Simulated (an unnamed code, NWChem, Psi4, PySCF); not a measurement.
# Timings for C2H4O: PBE, CCSD(T) and more

C2H4O has 7 atoms, and is taken here with a charge of +1 and with spin multiplicity 2. A run at the CCSD(T)/def2-SVPD level (95 basis functions) needed 65 s in the unnamed code, on 1 thread of an Arm Neoverse V1.

Neighbour distances: C–O 1.42 Å, C–C 1.46 Å, C–H 1.09 Å. Single points, run with the unnamed code. Settings: def2-SVPD (95 functions); unrestricted. Each one ran with 1 thread of an Arm Neoverse V1.

| Method | Energy (hartree) | Correlation energy (hartree) | Wall time | Notes |
| --- | --- | --- | --- | --- |
| PBE | −153.11424 | – | 8.1 s |  |
| revPBE | −153.25860 | – | 7.5 s |  |
| r²SCAN | −153.20695 | – | 15 s |  |
| HF | −152.41763 | – | 3.9 s |  |
| B3LYP | −153.29297 | – | 9.9 s |  |
| PBE0 | −153.11978 | – | 10 s |  |
| ωB97M-V | −153.22085 | – | 77 s |  |
| PBE-QIDH | −153.05346 | – | 12 s | 3 frozen orbitals |
| MP2 | −152.83606 | −0.41843 | 5.1 s | 3 frozen orbitals |
| RPA@PBE | −153.09930 | −0.73111 | 15 s | 3 frozen orbitals |
| CCSD(T) | −152.89270 | −0.47507 | 65 s | 3 frozen orbitals |

No ratio to PBE is drawn for the higher levels, because of different settings or searches for a lower state. MP2 gives 88 % of the correlation energy of CCSD(T).

The geometry is the same as above. Single points, computed with Psi4 1.11. Settings: def2-SVPD (95 functions); unrestricted.

| Method | Energy (hartree) | Correlation energy (hartree) | Hardware | Notes |
| --- | --- | --- | --- | --- |
| revPBE | −153.25860 | – | 1 thread, Intel Xeon Platinum 8259CL (Cascade Lake) | also forces |
| r²SCAN | −153.20695 | – | 1 thread, Intel Xeon 6975P-C (Granite Rapids) |  |
| HF | −152.41763 | – | 1 thread, AMD EPYC 7R43 (Zen 3) |  |
| TPSSh | −153.31074 | – | 1 thread, Intel Xeon Platinum 8259CL (Cascade Lake) | also forces |
| DSD-PBEP86 | −152.97808 | – | 1 thread, Intel Xeon 6975P-C (Granite Rapids) | 3 frozen orbitals; density fitting for correlation |
| MP2 | −152.83606 | −0.41843 | 1 thread, AMD EPYC 7R43 (Zen 3) | 3 frozen orbitals |
| MP3 | −152.86741 | −0.44978 | 1 thread, Intel Xeon 6975P-C (Granite Rapids) | 3 frozen orbitals |
| CCSD | −152.87771 | −0.46008 | 1 thread, Intel Xeon Platinum 8259CL (Cascade Lake) | 3 frozen orbitals |

No ratio to revPBE is drawn for the higher levels, because of different hardware or settings or possibly different loads on the hosts. MP2 gives 91 % of the correlation energy of CCSD.

The geometry is the same as above. Single points, computed with NWChem 7.3.0. Settings: def2-SVPD (95 functions); unrestricted.

| Method | Energy (hartree) | Correlation energy (hartree) | Hardware | Notes |
| --- | --- | --- | --- | --- |
| PBE | −153.11424 | – | 1 thread, Intel Xeon Platinum 8175M (Skylake) |  |
| r²SCAN | −153.20695 | – | 1 thread, Intel Xeon Platinum 8175M (Skylake) |  |
| B3LYP | −153.29297 | – | 1 thread, Intel Xeon Platinum 8175M (Skylake) |  |
| B2PLYP | −153.13625 | – | 1 thread, AMD EPYC 7B13 (Zen 3) | 3 frozen orbitals |
| MP2 | −152.83606 | −0.41843 | 1 thread, Intel Xeon Platinum 8259CL (Cascade Lake) | 3 frozen orbitals |

The geometry is the same as above. Single points, run with PySCF 2.14.0. Settings: def2-SVPD (95 functions); unrestricted. Each one ran with 1 thread of an Arm Neoverse V2.

| Method | Energy (hartree) | Correlation energy (hartree) | Notes |
| --- | --- | --- | --- |
| PBE | −153.11424 | – |  |
| r²SCAN | −153.20695 | – |  |
| PBE0 | −153.11978 | – |  |
| B2PLYP | −153.09691 | – | 3 frozen orbitals |
| CCSD(T) | −152.85084 | −0.48410 | 3 frozen orbitals |

The CCSD(T) (unnamed code) run was launched with `dft run job.yaml --threads 1 --pin off --max-ram 3480MiB --events-out events.jsonl --progress --plain --runs-dir runs`.

Each time is the wall time of a single run on a shared host, where other jobs can slow it. The times of the unnamed code are those of a development build of December 2026. Unless noted, its times include a search for a lower state from other starts. The results hold for the settings shown, and need not be converged.
